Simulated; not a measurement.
# What HF and r²SCAN cost for C2H8BeSi

C2H8BeSi (SMILES [CH3][BeH-][SiH+]C) has 12 atoms, and is taken here as neutral and with spin multiplicity 1. A run at the r²SCAN-D4/def2-SVP level (95 basis functions) took 1.8 s, on 2 threads of an Arm Neoverse V1. Every run below took under ten seconds.

Neighbour distances include: Si–C 1.90 Å, Be–Si 2.19 Å, Be–C 1.80 Å, Si–H 1.49 Å. Single points, computed with an electronic-structure code. Each run used 2 threads of an Arm Neoverse V1.
- r²SCAN-D4 (def2-SVP, 95 functions; no search from other starts): 1.8 s; energy −384.92201 hartree
- HF (STO-3G, 32 functions): 0.12 s; energy −379.45653 hartree

No cost ratio is given, since the runs differ in settings.

The r²SCAN-D4/def2-SVP run was launched with `dft run input.yaml --threads 2 --pin off --max-ram 4350MiB --events-out events.jsonl --progress --plain --runs-dir runs`.

Each time is the wall time of a single run on a shared host, where other jobs can slow it. The program was a development build of December 2026, and later builds may differ in speed. Unless noted, its times include a search for a lower state from other starts. Results belong to these settings; their convergence is not shown here.
